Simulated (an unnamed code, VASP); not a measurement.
# B2BiSb3: PBEsol and r²SCAN

The system is a crystal of composition B2BiSb3. A relaxation of cell and atoms at the r²SCAN+rVV10 level (6 atoms, 6×6×8 k mesh) needed 27 min in VASP, with 1 MPI rank on an Intel Xeon.

Starting cell: 6 atoms, space group P6/mmm, edges of 6.473, 6.473 and 3.340 Å, angles of 90°, 90° and 120°, 20.20 Å³ per atom. Relaxation of cell and atoms, run with VASP 6.6.1. Settings: plane waves to 550 eV with PAW (B, Bi_d, Sb); a 6×6×8 k mesh; no spin polarisation. r²SCAN+rVV10 took 27 min with 1 MPI rank on an Intel Xeon. Result: relaxed volume 20.56 Å³/atom, no gap.

The time of r²SCAN+rVV10 includes a first relaxation with PBE, which took 3.9 min.

Starting cell: 6 atoms, space group P6/mmm, edges of 6.938, 6.938 and 3.829 Å, angles of 90°, 90° and 120°, 26.60 Å³ per atom. Relaxation of cell and atoms, computed with the unnamed code. Settings: plane waves to 420 eV with PAW; a 6×6×6 k mesh; no spin polarisation; PBEsol. Result: relaxed volume 20.20 Å³/atom, no gap.

Each step of the r²SCAN+rVV10 run was launched with `mpirun -np 1 vasp_std > vasp.out`.

Each time is the wall time of a single run on a shared host, where other jobs can slow it. The unnamed code was a development build of December 2026. The results hold for the settings shown, and need not be converged.
